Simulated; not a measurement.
# What HF and r²SCAN cost for C2H3MgSi

C2H3MgSi (SMILES C=[C]1[Mg][SiH]1) has 7 atoms, and is taken here as neutral and with spin multiplicity 2. A run at the r²SCAN-D4/def2-SVP level (79 basis functions) took 6.3 s, on 1 thread of an Arm Neoverse V1. Every run below took under ten seconds.

Neighbour distances include: Mg–Si 2.48 Å, Si–C 1.85 Å, Mg–C 2.34 Å, C–C 1.32 Å. Single points, run with an electronic-structure code. Settings: unrestricted. Each one ran with 1 thread of an Arm Neoverse V1.
- r²SCAN-D4 (def2-SVP, 79 functions; no search from other starts): 6.3 s; energy −567.13536 hartree
- HF (STO-3G, 31 functions): 0.64 s; energy −559.07872 hartree

No cost ratio is given, since the runs differ in settings. ⟨S²⟩ of the unrestricted determinant reaches 1.52, against 0.75 for a pure spin state.

The r²SCAN-D4/def2-SVP run was launched with `dft run input.yaml --threads 1 --pin off --max-ram 2610MiB --events-out events.jsonl --progress --plain --runs-dir runs`.

Each time is the wall time of a single run on a host shared with other jobs, which makes it rough. The program was a development build of December 2026, and later builds may differ in speed. Unless noted, its times include a search for a lower state from other starts. The results hold for the settings shown, and need not be converged.
